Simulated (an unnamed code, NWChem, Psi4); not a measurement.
How long does MP2 take for CH5GeO?

CH5GeO (SMILES [CH2][O][GeH3]) has 8 atoms, and is taken here as neutral and with spin multiplicity 2. A run at the MP2/def2-TZVP level (140 basis functions) needed 7.8 s in Psi4, on 1 thread of an Intel Xeon Platinum 8259CL (Cascade Lake).

Neighbour distances: Ge–O 1.78 Å, C–O 1.35 Å, Ge–H 1.49 to 1.50 Å, C–H 1.08 Å. Single points with forces, computed with NWChem 7.3.0. Settings: def2-SVP (85 functions); unrestricted. Each one ran with 1 thread of an AMD EPYC 9R14 (Zen 4).

Method  Energy (hartree)  Dipole (D)
HF      −2190.60345       –
PBE0    −2192.52285       1.23

Another geometry was used too. Neighbour distances: Ge–O 1.76 Å, C–O 1.35 Å, Ge–H 1.49 to 1.50 Å, C–H 1.08 Å. Single point, run with the unnamed code. Settings: def2-SVP (85 functions); unrestricted; no search from other starts; r²SCAN-D4. Result: energy −2192.85252 hartree.

Another geometry was used too. Neighbour distances: Ge–O 1.78 Å, C–O 1.41 Å, Ge–H 1.53 to 1.54 Å, C–H 1.10 Å. Single point, computed with Psi4 1.11. Settings: def2-TZVP (140 functions); unrestricted; density fitting; density fitting for correlation. MP2 (11 frozen orbitals) took 7.8 s on 1 thread of an Intel Xeon Platinum 8259CL (Cascade Lake). Result: energy −2191.62643 hartree, correlation energy −0.62849 hartree.

The MP2/def2-TZVP run was launched with:
    psi4 job.inp job.out -n 1

Times are wall-clock times, each measured once on a shared host, where other jobs can slow it. The results hold for the settings shown, and need not be converged.
